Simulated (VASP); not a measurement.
# Timings for K2AuCuF6: LDA, r²SCAN and more

The system is a crystal of composition K2AuCuF6. A relaxation of cell and atoms at the r²SCAN level (10 atoms, 4×4×4 k mesh) finished in 82 min in VASP, with 1 MPI rank on an Intel Xeon (Emerald Rapids).

Starting cell: 10 atoms, space group Fm-3m, edges of 6.041 Å, angles of 60°, 15.59 Å³ per atom. Relaxations of cell and atoms, computed with VASP 6.6.1. Further output: populations. Settings: spin-polarised.
- LDA (plane waves to 600 eV with PAW (Au, Cu, F, K_sv); 5×5×5 mesh): 22 min with 1 MPI rank on an AMD EPYC (Zen 4); relaxed volume 13.95 Å³/atom, no gap
- PBEsol+U (plane waves to 600 eV with PAW (Au, Cu, F, K_sv); 4×4×4 mesh; U = 4 eV on Cu): 14 min with 1 MPI rank on an AMD EPYC (Zen 5); relaxed volume 14.59 Å³/atom, no gap
- r²SCAN (plane waves to 660 eV with PAW (Au, Cu, F, K_sv); 4×4×4 mesh): 82 min with 1 MPI rank on an Intel Xeon (Emerald Rapids); relaxed volume 14.80 Å³/atom, no gap

No ratio to LDA is drawn for r²SCAN, since the runs differ in hardware and settings. The time of r²SCAN includes a first relaxation with PBE, which took 30 min.

Each step of the r²SCAN run was launched with `mpirun -np 1 vasp_std > vasp.out`.

Each time is the wall time of a single run on a shared host, where other jobs can slow it. The results hold for the settings shown, and need not be converged.
